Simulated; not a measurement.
# What HF and r²SCAN cost for CInOSi

CInOSi (SMILES [O]1[C]2=[Si-][In]12) has 4 atoms, and is taken here with a charge of −1 and with spin multiplicity 1. A run at the r²SCAN-D4/def2-SVPD level (99 basis functions) finished in 6.6 s, on 1 thread of an AMD EPYC (Zen 3). Every run below took under ten seconds.

Neighbour distances include: In–Si 2.73 Å, In–O 2.31 Å, In–C 2.33 Å, Si–C 1.71 Å. Single points, run with an electronic-structure code. Hardware for each run: 1 thread of an AMD EPYC (Zen 3).

| Method | Basis | Energy (hartree) | HOMO–LUMO gap (eV) | Wall time | Notes |
| --- | --- | --- | --- | --- | --- |
| r²SCAN-D4 | def2-SVPD (99 functions) | −592.79631 | 2.11 | 6.6 s | no search from other starts; core potential |
| HF | STO-3G (46 functions) | −6079.43949 | – | 2.5 s |  |

No cost ratio is given, since the runs differ in settings. The highest filled level lies above zero in at least one run, where the extra charge is then held only by the finite basis.

The r²SCAN-D4/def2-SVPD run was launched with `dft run input.yaml --threads 1 --pin off --max-ram 2610MiB --events-out events.jsonl --progress --plain --runs-dir runs`.

Times are wall-clock times, each measured once on a shared host, where other jobs can slow it. The program was a development build of December 2026, and later builds may differ in speed. Unless noted, its times include a search for a lower state from other starts. The results hold for the settings shown, and need not be converged.
